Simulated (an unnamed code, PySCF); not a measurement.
# Si2PH7S: results and run times by method

Si2PH7S (SMILES [SiH3]S[SiH2]P) has 11 atoms, and is taken here as neutral and with spin multiplicity 1. A run at the CCSD(T)/def2-SVP level (107 basis functions) needed 5.4 s in the unnamed code, on 2 threads of an Arm Neoverse V2.

Neighbour distances: Si–S 2.15 to 2.16 Å, Si–P 2.27 Å, P–H 1.43 Å, Si–H 1.49 Å. Single points, computed with the unnamed code. Each run used 2 threads of an Arm Neoverse V2.

| Method | Basis | Energy (hartree) | Correlation energy (hartree) | HOMO–LUMO gap (eV) | Dipole (D) | Wall time | Notes |
| --- | --- | --- | --- | --- | --- | --- | --- |
| PBE0 | def2-TZVPD (238 functions) | −1322.31287 | – | 6.84 | 0.85 | 14 s | also forces |
| MP2 | def2-TZVPP (266 functions) | −1320.89721 | −0.58843 | – | – | 7.2 s | 20 frozen orbitals |
| CCSD(T) | def2-SVP (107 functions) | −1320.38525 | −0.54257 | – | – | 5.4 s | 20 frozen orbitals |

No ratio to PBE0/def2-TZVPD is drawn for MP2/def2-TZVPP or CCSD(T)/def2-SVP, since the runs differ in settings.

Another geometry was used too. Neighbour distances: Si–S 2.15 to 2.16 Å, Si–P 2.24 Å, P–H 1.38 to 1.39 Å, Si–H 1.45 to 1.46 Å. TDDFT calculations with polarisability, run with PySCF 2.14.0 (with in-house routines). Settings: density fitting. Each run used 1 thread of an Arm Neoverse V2.

| Method | Basis | Lowest singlet excitation (eV) | HOMO–LUMO gap (eV) | Notes |
| --- | --- | --- | --- | --- |
| OPBE | aug-pcSseg-1 (195 functions) | 5.07 | 4.97 | 3 singlets and 2 triplets |
| PBE0 | def2-SVPD (155 functions) | 5.58 | 6.78 | 6 singlets and 2 triplets; also fields on a grid |

Another geometry was used too. Neighbour distances: Si–S 2.15 Å, Si–P 2.24 Å, P–H 1.38 Å, Si–H 1.45 to 1.46 Å. Single point, run with the unnamed code. Settings: def2-SVP (107 functions); no search from other starts. r²SCAN-D4 took 2.3 s on 2 threads of an Arm Neoverse V2. Result: energy −1322.25757 hartree, HOMO–LUMO gap 5.56 eV.

The CCSD(T)/def2-SVP run was launched with `dft run input.yaml --threads 2 --pin off --max-ram 4350MiB --events-out events.jsonl --progress --plain --runs-dir runs`.

Each time is the wall time of a single run on a shared host, where other jobs can slow it. The times of the unnamed code are those of a development build of December 2026. Unless noted, its times include a search for a lower state from other starts. Results belong to these settings; their convergence is not shown here.
